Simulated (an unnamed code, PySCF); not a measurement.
The cost of calculations on C2H4Br2

C2H4Br2 (SMILES CC(Br)Br) has 8 atoms, and is taken here as neutral and with spin multiplicity 1. A run at the CCSD(T)/def2-TZVPP level (214 basis functions) needed 2.3 min in the unnamed code, on 4 threads of an Arm Neoverse V2.

Neighbour distances: C–Br 1.94 Å, C–C 1.50 Å, C–H 1.09 Å. Single points, run with the unnamed code. Hardware for each run: 4 threads of an Arm Neoverse V2.

Method      Basis                       Energy (hartree)  Correlation energy (hartree)  HOMO–LUMO gap (eV)  Dipole (D)  Wall time  Notes
BLYP-D4     def2-TZVPP (214 functions)  −5226.98296       –                             4.76                –           1.9 s
revPBE-D4   def2-TZVPP (214 functions)  −5226.51824       –                             4.87                –           1.9 s
B97M-V      def2-TZVPP (214 functions)  −5226.03935       –                             5.51                –           10 s
r²SCAN-D4   def2-TZVPP (214 functions)  −5226.88553       –                             5.32                2.05        4.9 s      also forces
HSE06-D4    def2-TZVPP (214 functions)  −5226.28078       –                             6.31                –           3.6 s
PBE0-D4     def2-TZVPP (214 functions)  −5226.27704       –                             7.09                –           3.1 s
r²SCAN0-D4  def2-TZVPP (214 functions)  −5226.87616       –                             7.39                –           5.5 s
PBE-QIDH    def2-TZVPP (214 functions)  −5225.64361       –                             –                   –           6.0 s      20 frozen orbitals
MP2         def2-QZVPP (412 functions)  −5224.58938       −1.56410                      –                   –           18 s       20 frozen orbitals
RPA@PBE     def2-TZVPP (214 functions)  −5224.27227       −1.39987                      –                   –           4.5 s      20 frozen orbitals
CCSD(T)     def2-TZVPP (214 functions)  −5223.89023       −0.96731                      –                   –           2.3 min    20 frozen orbitals

At the same numerical settings on the same kind of machine, PBE-QIDH/def2-TZVPP took about 3.2 times as long as BLYP-D4/def2-TZVPP, RPA@PBE/def2-TZVPP about 2.4 times and CCSD(T)/def2-TZVPP about 74 times. No ratio to BLYP-D4/def2-TZVPP is drawn for r²SCAN-D4/def2-TZVPP or MP2/def2-QZVPP, since the runs differ in settings.

Another geometry was used too. Neighbour distances: C–Br 1.96 Å, C–C 1.51 Å, C–H 1.09 Å. Single points, computed with PySCF 2.14.0. Settings: def2-SVP (112 functions). Each run used 1 thread of an Intel Xeon at 2.7 GHz.

Method   Energy (hartree)  Correlation energy (hartree)  HOMO–LUMO gap (eV)  Dipole (D)  Notes
PBE      −5225.36560       –                             4.74                1.85
r²SCAN   −5226.18355       –                             5.20                2.03
B3LYP    −5226.30246       –                             6.52                1.87
CCSD(T)  −5223.00000       −0.79849                      –                   –           20 frozen orbitals

The CCSD(T)/def2-TZVPP run was launched with:
    dft run in.yaml --threads 4 --pin off --events-out ev --progress --plain --max-ram 10444MiB

Each time is the wall time of a single run on a host shared with other jobs, which makes it rough. The times of the unnamed code are those of a development build of December 2026. Unless noted, its times include a search for a lower state from other starts. The results hold for the settings shown, and need not be converged.
